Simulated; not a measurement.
C4H4BrClF2: results and run times by method

C4H4BrClF2 (SMILES FC(=CCCl)C(F)Br) has 12 atoms, and is taken here as neutral and with spin multiplicity 1. A run at the r²SCAN-D4/def2-SVP level (154 basis functions) took 3.3 s, on 4 threads of an Arm Neoverse V1. Every run below took under ten seconds.

Neighbour distances include: C–Br 1.99 Å, C–Cl 1.80 Å, C–F 1.34 Å, C–C 1.33 to 1.50 Å. Single points, run with an electronic-structure code. Each one ran with 4 threads of an Arm Neoverse V1.

Method     Basis                     Energy (hartree)  Wall time  Notes
r²SCAN-D4  def2-SVP (154 functions)  −3387.89890       3.3 s      no search from other starts
HF         STO-3G (61 functions)     −3347.23059       0.34 s

No ratio is drawn from the two times, since the runs differ in settings.

The r²SCAN-D4/def2-SVP run was launched with:
    dft run input.yaml --threads 4 --pin off --max-ram 7830MiB --events-out events.jsonl --progress --plain --runs-dir runs

Each time is the wall time of a single run on a shared host, where other jobs can slow it. The program was a development build of December 2026, and later builds may differ in speed. Unless noted, its times include a search for a lower state from other starts. The results hold for the settings shown, and need not be converged.
